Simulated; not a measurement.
# What PBE and B3LYP cost for CH5Al2

CH5Al2 has 8 atoms, and is taken here as neutral and with spin multiplicity 2. A run at the B3LYP-D4/def2-TZVPP level (185 basis functions) needed 6.0 s, on 2 threads of an Arm Neoverse V2. Every run below took under a minute.

Neighbour distances include: Al–Al 2.54 Å, Al–C 1.84 to 1.86 Å, Al–H 1.58 to 1.83 Å, C–H 1.08 Å. No bond of normal length joins CH3Al2 and H2, which come within 3.13 Å. Single points, run with an electronic-structure code. Settings: def2-TZVPP (185 functions); unrestricted. Each one ran with 2 threads of an Arm Neoverse V2.
- PBE-D4: 4.0 s; energy −525.55812 hartree
- r²SCAN-D4: 8.5 s; energy −525.81006 hartree
- B3LYP-D4: 6.0 s; energy −525.94733 hartree
- PBE0-D4: 6.0 s; energy −525.60678 hartree
- ωB97M-V: 18 s; energy −525.81430 hartree

No ratio to PBE-D4 is drawn for the higher levels, because of searches for a lower state.

The B3LYP-D4 run was launched with `dft run in.yaml --threads 2 --pin off --events-out ev --progress --plain --max-ram 4352MiB`.

Each time is the wall time of a single run on a shared host, where other jobs can slow it. The times of the program are those of a development build of December 2026. Unless noted, its times include a search for a lower state from other starts. Results belong to these settings; their convergence is not shown here.
